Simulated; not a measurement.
# What PBE and G₀W₀@PBE cost for BeCdSe2

The system is a crystal of composition BeCdSe2. A run at the G₀W₀@PBE level (4 atoms, 6×6×2 k mesh) finished in 11 min, on 2 threads of an Arm Neoverse V1.

Cell: 4 atoms, space group P3m1, edges of 3.950, 3.950 and 6.713 Å, angles of 90°, 90° and 120°, 22.67 Å³ per atom. Single points, run with an electronic-structure code. Settings: no spin polarisation.

| Method | Basis | k mesh | Gap (eV) | Pressure (GPa) | Largest force (eV/Å) | Wall time | Hardware | Notes |
| --- | --- | --- | --- | --- | --- | --- | --- | --- |
| PBE | PAW, 420 eV | 12×12×4 | 1.28 | 1.2 | 0.113 | 11 s | 2 threads, Arm Neoverse V1 | also forces, stress and bands on a path |
| r²SCAN | PAW, 500 eV | 6×6×4 | 1.78 | 0.0 | 0.001 | 8.5 s | 2 threads, Arm Neoverse V1 | also forces and stress |
| HSE06 | PAW, 420 eV | 6×6×2 | 2.22 | −0.1 | 0.037 | 52 s | 4 threads, Arm Neoverse V1 | also forces, stress, bands on a path and fields on a grid |
| HSE06 | PAW, 420 eV | 6×6×4 | 2.21 | −0.1 | 0.045 | 5.4 min | 2 threads, Arm Neoverse N1 | also forces, stress and bands on a path |
| PBE0 | PAW, 420 eV | 6×6×4 | 2.85 | −0.2 | 0.046 | 5.9 min | 2 threads, Arm Neoverse N1 | also forces, stress, bands on a path and fields on a grid |
| G₀W₀@HSE06 | PAW, 420 eV | 6×6×2 | 2.69 | – | – | 14 min | 2 threads, Arm Neoverse V1 | 341 empty bands; screening to 140 eV; contour deformation |
| G₀W₀@LDA | PAW, 420 eV | 6×6×2 | 2.11 | – | – | 9.9 min | 2 threads, Arm Neoverse V1 | 341 empty bands; screening to 140 eV; contour deformation |
| G₀W₀@PBE | PAW, 420 eV | 6×6×2 | 2.23 | – | – | 11 min | 2 threads, Arm Neoverse V1 | 341 empty bands; screening to 140 eV; contour deformation |

No ratio to PBE is drawn for the higher levels, since the runs differ in hardware or settings. The 2.69 eV of G₀W₀@HSE06 is a quasiparticle gap; its starting point has 2.21 eV.

Starting cell: 4 atoms, space group P3m1, edges of 3.976, 3.976 and 6.751 Å, angles of 90°, 90° and 120°, 23.10 Å³ per atom. Relaxation of cell and atoms, computed with an electronic-structure code. Settings: plane waves to 500 eV with PAW; a 6×6×4 k mesh; no spin polarisation. r²SCAN took 61 s on 2 threads of an Arm Neoverse N1. Result: relaxed volume 22.67 Å³/atom, gap 1.78 eV.

The G₀W₀@PBE run was launched with `dft run input.yaml --threads 2 --pin off --max-ram 3686MiB --backend cpu --events-out ev --progress --plain --runs-dir out`.

Each time is the wall time of a single run on a host shared with other jobs, which makes it rough. The times of the program are those of a development build of December 2026. Gaps are read on the k mesh, which can miss the band edges. Results belong to these settings; their convergence is not shown here.
